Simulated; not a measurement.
How long does r²SCAN take for RbBiF4?

The system is a crystal of composition RbBiF4. A run at the r²SCAN level (6 atoms, 6×6×4 k mesh) finished in 24 s, on 1 thread of an Intel Xeon 6975P-C (Granite Rapids). Every run below took under five minutes.

Starting cell: 6 atoms, space group C2, edges of 4.641, 4.641 and 7.558 Å, angles of 103.4°, 103.4° and 87.4°, 25.67 Å³ per atom. Relaxation of cell and atoms, run with an electronic-structure code. Settings: plane waves to 420 eV with PAW; a 6×6×4 k mesh; no spin polarisation. PBE took 2.1 min on 1 thread of an Intel Xeon 6975P-C (Granite Rapids). Result: relaxed volume 26.09 Å³/atom, gap 3.92 eV.

Another cell: 6 atoms, space group C2, edges of 4.649, 4.649 and 7.686 Å, angles of 103.9°, 103.9° and 86.8°, 26.09 Å³ per atom. Single point with forces and stress, run with an electronic-structure code. Settings: plane waves to 500 eV with PAW; a 6×6×4 k mesh; no spin polarisation. r²SCAN took 24 s on 1 thread of an Intel Xeon 6975P-C (Granite Rapids). Result: gap 4.40 eV, pressure −1.5 GPa, largest force 0.238 eV/Å.

The r²SCAN run was launched with:
    dft run input.yaml --threads 1 --pin off --max-ram 2560MiB --backend cpu --events-out ev --progress --plain --runs-dir out

Each time is the wall time of a single run on a host shared with other jobs, which makes it rough. The program was a development build of December 2026, and later builds may differ in speed. Gaps are read on the k mesh, which can miss the band edges. The results hold for the settings shown, and need not be converged.
